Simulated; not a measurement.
The cost of calculations on CH2AlGaN

CH2AlGaN has 6 atoms, and is taken here as neutral and with spin multiplicity 2. A run at the CCSD(T)/def2-SVP level (88 basis functions) needed 14 s, on 2 threads of an Intel Xeon Platinum 8259CL (Cascade Lake). Every run below took under a minute.

Neighbour distances include: Ga–Al 2.91 Å, Ga–N 2.30 Å, Ga–C 2.42 Å, Al–C 1.99 Å. Single points, run with an electronic-structure code. Settings: unrestricted. Each one ran with 2 threads of an Intel Xeon Platinum 8259CL (Cascade Lake).

Method   Basis                       Energy (hartree)  Correlation energy (hartree)  Dipole (D)  Wall time  Notes
PBE0     def2-TZVPD (189 functions)  −2260.87845       –                             1.71        11 s       also forces
MP2      def2-TZVPP (180 functions)  −2259.29315       −0.61311                      –           16 s       16 frozen orbitals
CCSD(T)  def2-SVP (88 functions)     −2258.80452       −0.57339                      –           14 s       16 frozen orbitals

No ratio to PBE0/def2-TZVPD is drawn for MP2/def2-TZVPP or CCSD(T)/def2-SVP, since the runs differ in settings.

The CCSD(T)/def2-SVP run was launched with:
    dft run input.yaml --threads 2 --pin off --max-ram 4350MiB --events-out events.jsonl --progress --plain --runs-dir runs

Each time is the wall time of a single run on a host shared with other jobs, which makes it rough. The program was a development build of December 2026, and later builds may differ in speed. Unless noted, its times include a search for a lower state from other starts. The results hold for the settings shown, and need not be converged.
